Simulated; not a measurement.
# What r²SCAN and PBE0 cost for InPF6

InPF6 (SMILES F[P+](F)(F)[In-]([F])([F])[F]) has 8 atoms, and is taken here as neutral and with spin multiplicity 3, which need not be its ground state. A run at the PBE0/def2-SVPD level (194 basis functions) finished in 86 s, on 2 threads of an Arm Neoverse V2. Every run below took under five minutes.

Neighbour distances: In–P 2.76 Å, In–F 1.94 to 1.98 Å, P–F 1.57 to 1.58 Å. Single point, computed with an electronic-structure code. Settings: def2-SVPD (194 functions); unrestricted; core potential. PBE0 took 86 s on 2 threads of an Arm Neoverse V2. Result: energy −1129.27344 hartree.

Another geometry was used too. Neighbour distances: In–P 2.66 Å, In–F 1.95 to 2.00 Å, P–F 1.56 to 1.59 Å. Single point, computed with an electronic-structure code. Settings: def2-SVP (128 functions); unrestricted; no search from other starts; core potential. r²SCAN-D4 took 24 s on 2 threads of an Arm Neoverse V2. Result: energy −1129.72976 hartree.

The PBE0/def2-SVPD run was launched with `dft run input.yaml --threads 2 --pin off --max-ram 6090MiB --events-out events.jsonl --progress --plain --runs-dir runs`.

Times are wall-clock times, each measured once on a shared host, where other jobs can slow it. The program was a development build of December 2026, and later builds may differ in speed. Unless noted, its times include a search for a lower state from other starts. The results hold for the settings shown, and need not be converged.
